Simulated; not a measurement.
# What PBE and HSE06 cost for La4N2S3

The system is a crystal of composition La4N2S3. A run at the HSE06 level (18 atoms, 2×2×4 k mesh) took 2.4 min, on one NVIDIA H100 GPU and 4 threads of an AMD EPYC 7R13 (Zen 3). Every run below took under five minutes.

Cell: 18 atoms, space group Pnnm, edges of 6.723, 15.664 and 4.086 Å, angles of 90°, 23.90 Å³ per atom. Single points with forces, stress and bands on a path, run with an electronic-structure code. Settings: no spin polarisation. Hardware for each run: one NVIDIA H100 GPU and 4 threads of an AMD EPYC 7R13 (Zen 3).

| Method | Basis | k mesh | Gap (eV) | Pressure (GPa) | Largest force (eV/Å) | Wall time |
| --- | --- | --- | --- | --- | --- | --- |
| PBE | PAW, 420 eV | 4×2×6 | 1.18 | 0.1 | 0.050 | 5.2 s |
| r²SCAN | PAW, 500 eV | 4×2×6 | 1.42 | 0.0 | 0.003 | 7.2 s |
| HSE06 | PAW, 420 eV | 2×2×4 | 1.95 | −0.9 | 0.198 | 2.4 min |
| PBE0 | PAW, 420 eV | 2×2×4 | 2.65 | −0.8 | 0.195 | 2.5 min |

No ratio to PBE is drawn for r²SCAN, HSE06 or PBE0, since the runs differ in settings.

Starting cell: 18 atoms, space group Pnnm, edges of 6.800, 15.591 and 4.083 Å, angles of 90°, 24.05 Å³ per atom. Relaxation of cell and atoms, computed with an electronic-structure code. Settings: plane waves to 500 eV with PAW; a 4×2×6 k mesh; no spin polarisation. r²SCAN took 18 s on one NVIDIA H100 GPU and 4 threads of an AMD EPYC 7R13 (Zen 3). Result: relaxed volume 23.90 Å³/atom, gap 1.42 eV.

Times are wall-clock times, each measured once on a shared host, where other jobs can slow it. Other jobs may have used the GPU too. The program was a development build of December 2026, and later builds may differ in speed. Gaps are read on the k mesh, which can miss the band edges. The results hold for the settings shown, and need not be converged.
